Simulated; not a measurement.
# CH4FNSSi: results and run times by method

CH4FNSSi (SMILES N[Si]1(F)CS1) has 9 atoms, and is taken here as neutral and with spin multiplicity 1. A run at the CCSD(T)/def2-TZVPP level (233 basis functions) needed 86 s, on 4 threads of an Intel Xeon Platinum 8259CL (Cascade Lake).

Neighbour distances include: Si–S 2.06 Å, Si–F 1.59 Å, C–S 1.91 Å, Si–N 1.68 Å. Single points, run with an electronic-structure code. Each run used 4 threads of an Intel Xeon Platinum 8259CL (Cascade Lake).

| Method | Basis | Energy (hartree) | Correlation energy (hartree) | HOMO–LUMO gap (eV) | Dipole (D) | Wall time | Notes |
| --- | --- | --- | --- | --- | --- | --- | --- |
| PBE-D4 | def2-TZVPP (233 functions) | −882.48526 | – | 4.95 | 2.66 | 2.5 s | also forces |
| r²SCAN-D4 | def2-TZVPP (233 functions) | −882.86888 | – | 5.52 | 2.75 | 3.9 s | also forces |
| B3LYP-D4 | def2-TZVPP (233 functions) | −883.06065 | – | 6.60 | 2.72 | 4.2 s | also forces |
| PBE0-D4 | def2-TZVPP (233 functions) | −882.55248 | – | 7.14 | – | 2.9 s |  |
| ωB97X-V | def2-TZVPP (233 functions) | −882.84153 | – | 11.62 | – | 6.5 s |  |
| B2PLYP | def2-TZVPP (233 functions) | −882.63475 | – | – | – | 7.0 s | 13 frozen orbitals |
| MP2 | def2-QZVPP (431 functions) | −881.78638 | −0.98998 | – | – | 25 s | 13 frozen orbitals |
| CCSD(T) | def2-TZVPP (233 functions) | −881.75174 | −0.98504 | – | – | 86 s | 13 frozen orbitals |

At the same numerical settings on the same kind of machine, r²SCAN-D4/def2-TZVPP took about 1.6 times as long as PBE-D4/def2-TZVPP, and B3LYP-D4/def2-TZVPP about 1.7 times. No ratio to PBE-D4/def2-TZVPP is drawn for the other higher levels, since the runs differ in settings.

The CCSD(T)/def2-TZVPP run was launched with `dft run in.yaml --threads 4 --pin off --events-out ev --progress --plain --max-ram 10444MiB`.

Each time is the wall time of a single run on a shared host, where other jobs can slow it. The program was a development build of December 2026, and later builds may differ in speed. Unless noted, its times include a search for a lower state from other starts. Results belong to these settings; their convergence is not shown here.
